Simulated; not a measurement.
# B16GeN15: results and run times by method

The system is a supercell of composition B16GeN15 with a charge of +1 per cell. A run at the HSE06 level (32 atoms, 1×1×1 shifted k mesh) finished in 8.8 s, on 8 threads of an Arm Neoverse V1, building on an earlier run.

Cell: 32 atoms, edges of 6.277 Å, angles of 109.5°, 5.95 Å³ per atom. Single points with forces, computed with an electronic-structure code. Settings: a 1×1×1 shifted k mesh; no spin polarisation. Each run used 8 threads of an Arm Neoverse V1.

| Method | Basis | Gap (eV) | Largest force (eV/Å) | Wall time | Notes |
| --- | --- | --- | --- | --- | --- |
| LDA | PAW (an earlier set), 420 eV | 0.66 | 0.093 | 1.4 s |  |
| PBE | PAW (an earlier set), 550 eV | 0.71 | 0.014 | 1.6 s |  |
| r²SCAN | PAW (an earlier set), 500 eV | 0.92 | 0.370 | 2.3 s |  |
| HSE06 | PAW (an earlier set), 420 eV | 1.81 | 0.526 | 8.8 s | started from an earlier run; also populations and analysis of states |

No ratio to PBE is drawn for r²SCAN or HSE06, since the runs differ in settings. The gap is 1.15 eV wider with HSE06 than with LDA. At one k point in this cell, the results of HSE06 may be off.

The HSE06 run was launched with `dft run input.yaml --threads 8 --pin off --max-ram 19783MiB --backend cpu --events-out ev --progress --plain --runs-dir out`.

Each time is the wall time of a single run on a host shared with other jobs, which makes it rough. The times of the program are those of a development build of December 2026. Gaps lie between the cell's highest filled and lowest empty level on the k mesh. The 1×1×1 mesh is coarse, and a denser one would cost more. Results belong to these settings; their convergence is not shown here.
